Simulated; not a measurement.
# Ag4 at 10 levels of theory: results, times and hardware

Ag4 has 4 atoms, and is taken here as neutral and with spin multiplicity 1. A run at the CCSD(T)/def2-SVP level (124 basis functions) needed 48 s, on 4 threads of an Intel Xeon Platinum 8581C (Emerald Rapids), building on an earlier run. Every run below took under a minute.

Neighbour distances: Ag–Ag 2.62 to 2.75 Å. Single points, computed with an electronic-structure code. Settings: no search from other starts; core potential; started from an earlier run. Hardware for each run: 4 threads of an Intel Xeon Platinum 8581C (Emerald Rapids).

| Method | Basis | Energy (hartree) | Correlation energy (hartree) | HOMO–LUMO gap (eV) | Wall time | Notes |
| --- | --- | --- | --- | --- | --- | --- |
| PBE-D4 | def2-TZVP (160 functions) | −588.11216 | – | 0.84 | 1.2 s |  |
| r²SCAN-D4 | def2-TZVP (160 functions) | −588.24599 | – | 1.02 | 2.9 s | also forces |
| HF | def2-TZVP (160 functions) | −584.50336 | – | 5.09 | 1.1 s |  |
| B3LYP-D4 | def2-TZVP (160 functions) | −588.26992 | – | 1.70 | 1.8 s |  |
| PBE0-D4 | def2-TZVP (160 functions) | −588.02301 | – | 2.02 | 1.8 s |  |
| ωB97M-V | def2-TZVP (160 functions) | −587.76227 | – | 5.11 | 6.0 s |  |
| MP2 | def2-TZVP (160 functions) | −586.46212 | −1.95876 | – | 2.0 s | no frozen orbitals |
| RPA@PBE | def2-TZVP (160 functions) | −586.93637 | −2.52394 | – | 4.2 s | no frozen orbitals |
| CCSD(T) | def2-SVP (124 functions) | −585.76376 | −1.39390 | – | 48 s | no frozen orbitals |

No ratio to PBE-D4/def2-TZVP is drawn for the higher levels, because of different settings or a start from an earlier run.

Neighbour distances at the start: Ag–Ag 2.62 to 2.75 Å. Geometry optimisations, run with an electronic-structure code. Settings: core potential.

| Method | Basis | Energy (hartree) | Wall time | Hardware |
| --- | --- | --- | --- | --- |
| LDA | def2-SVP (124 functions) | −586.90587 | 7.5 s | 4 threads, Arm Neoverse V2 |
| r²SCAN-D4 | def2-TZVPP (224 functions) | −588.24857 | 38 s | 4 threads, AMD EPYC 7R43 (Zen 3) |
| B3LYP-D4 | def2-TZVPP (224 functions) | −588.27167 | 24 s | 4 threads, AMD EPYC 7R43 (Zen 3) |

No ratio to LDA/def2-SVP is drawn for r²SCAN-D4/def2-TZVPP or B3LYP-D4/def2-TZVPP, since the runs differ in hardware and settings.

The CCSD(T)/def2-SVP run was launched with `dft run in.yaml --threads 4 --pin off --events-out ev --progress --plain --max-ram 3916MiB`.

Each time is the wall time of a single run on a shared host, where other jobs can slow it. The times of the program are those of a development build of December 2026. Unless noted, its times include a search for a lower state from other starts. The results hold for the settings shown, and need not be converged.
